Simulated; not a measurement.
# The cost of calculations on TaNb3O10

The system is a crystal of composition TaNb3O10. A relaxation of cell and atoms at the r²SCAN level (14 atoms, 6×6×4 k mesh) needed 17 min, on 2 threads of an Intel Xeon at 2.5 GHz (Skylake/Cascade Lake).

Starting cell: 14 atoms, space group Cm, edges of 5.437, 5.437 and 6.813 Å, angles of 101.4°, 101.4° and 90.4°, 13.81 Å³ per atom. Relaxation of cell and atoms, computed with an electronic-structure code. Further output: fields on a grid. Settings: plane waves to 500 eV with PAW; a 6×6×4 k mesh; no spin polarisation. r²SCAN took 17 min on 2 threads of an Intel Xeon at 2.5 GHz (Skylake/Cascade Lake). Result: relaxed volume 13.81 Å³/atom, gap 2.05 eV.

Starting cell: 14 atoms, space group Cm, edges of 5.472, 5.472 and 6.860 Å, angles of 101.4°, 101.4° and 90.4°, 14.08 Å³ per atom. Relaxation of cell and atoms, computed with an electronic-structure code. Settings: plane waves to 420 eV with PAW; a 6×6×4 k mesh; no spin polarisation. PBE took 6.8 min on 2 threads of an Intel Xeon at 2.5 GHz (Skylake/Cascade Lake). Result: relaxed volume 14.09 Å³/atom, gap 1.64 eV.

The r²SCAN run was launched with `dft run input.yaml --threads 2 --pin off --max-ram 5120MiB --backend cpu --events-out ev --progress --plain --runs-dir out`.

Each time is the wall time of a single run on a host shared with other jobs, which makes it rough. The times of the program are those of a development build of December 2026. Gaps are read on the k mesh, which can miss the band edges. The results hold for the settings shown, and need not be converged.
